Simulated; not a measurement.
# The cost of calculations on Ti35AgO72

The system is a supercell of composition Ti35AgO72 with a charge of +1 per cell. A run at the HSE06 level (108 atoms, 1×1×1 shifted k mesh) finished in 43 s, on one NVIDIA GB200 GPU and 8 threads of an Arm Neoverse V2. Every run below took under a minute.

Cell: 108 atoms, edges of 11.311, 11.311 and 9.548 Å, angles of 90°, 11.31 Å³ per atom. Single point with forces, populations and analysis of states, run with an electronic-structure code. Settings: plane waves to 420 eV with PAW; a 1×1×1 shifted k mesh; no spin polarisation; symmetry off. HSE06 took 43 s on one NVIDIA GB200 GPU and 8 threads of an Arm Neoverse V2. Result: gap 1.78 eV, largest force 0.426 eV/Å.

Starting cell: 108 atoms, edges of 11.311, 11.311 and 9.548 Å, angles of 90°, 11.31 Å³ per atom. Its atoms' positions may differ from those above. Relaxation of the atoms, run with an electronic-structure code. Further output: populations. Settings: plane waves to 420 eV with PAW; a 1×1×1 shifted k mesh; no spin polarisation; symmetry off. PBEsol took 7.6 s on one NVIDIA GB200 GPU and 8 threads of an Arm Neoverse V2. Result: gap 0.79 eV.

The HSE06 run was launched with `dft run in.yaml --threads 8 --pin off --max-ram 118750MiB --runs-dir r --events-out ev --progress --plain --backend cuda --devices 0, --max-vram 170GiB`.

Each time is the wall time of a single run on a shared host, where other jobs can slow it. Other jobs may have used the GPU too. The program was a development build of December 2026, and later builds may differ in speed. Gaps lie between the cell's highest filled and lowest empty level on the k mesh. Results belong to these settings; their convergence is not shown here.
